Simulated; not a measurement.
# What PBE and CCSD(T) cost for C4Nb

C4Nb has 5 atoms, and is taken here as neutral and with spin multiplicity 4, which need not be its ground state. A run at the CCSD(T)/def2-TZVPP level (180 basis functions) took 31 s, on 4 threads of an Intel Xeon 6975P-C (Granite Rapids), building on an earlier run. Every run below took under a minute.

Neighbour distances: Nb–C 2.13 Å, C–C 1.31 to 1.36 Å. Single points, run with an electronic-structure code. Settings: unrestricted; no search from other starts; core potential; started from an earlier run. Hardware for each run: 4 threads of an Intel Xeon 6975P-C (Granite Rapids).

| Method | Basis | Energy (hartree) | Correlation energy (hartree) | Wall time | Notes |
| --- | --- | --- | --- | --- | --- |
| PBE-D4 | def2-TZVP (164 functions) | −209.04582 | – | 1.4 s |  |
| revPBE-D4 | def2-TZVP (164 functions) | −209.24405 | – | 1.3 s |  |
| r²SCAN-D4 | def2-TZVP (164 functions) | −209.15193 | – | 2.5 s |  |
| LC-ωPBE | def2-TZVP (164 functions) | −209.05510 | – | 3.6 s |  |
| PBE0-D4 | def2-TZVP (164 functions) | −209.00588 | – | 1.6 s |  |
| MP2 | def2-TZVP (164 functions) | −208.58343 | −0.92061 | 1.6 s | 4 frozen orbitals |
| CCSD(T) | def2-TZVPP (180 functions) | −208.69823 | −1.03252 | 31 s | 4 frozen orbitals |

No ratio to PBE-D4/def2-TZVP is drawn for the higher levels, because of different settings or a start from an earlier run. ⟨S²⟩ of the unrestricted determinant reaches 3.92, against 3.75 for a pure spin state.

The CCSD(T)/def2-TZVPP run was launched with `dft run in.yaml --threads 4 --pin off --events-out ev --progress --plain --max-ram 4787MiB`.

Times are wall-clock times, each measured once on a shared host, where other jobs can slow it. The times of the program are those of a development build of December 2026. The results hold for the settings shown, and need not be converged.
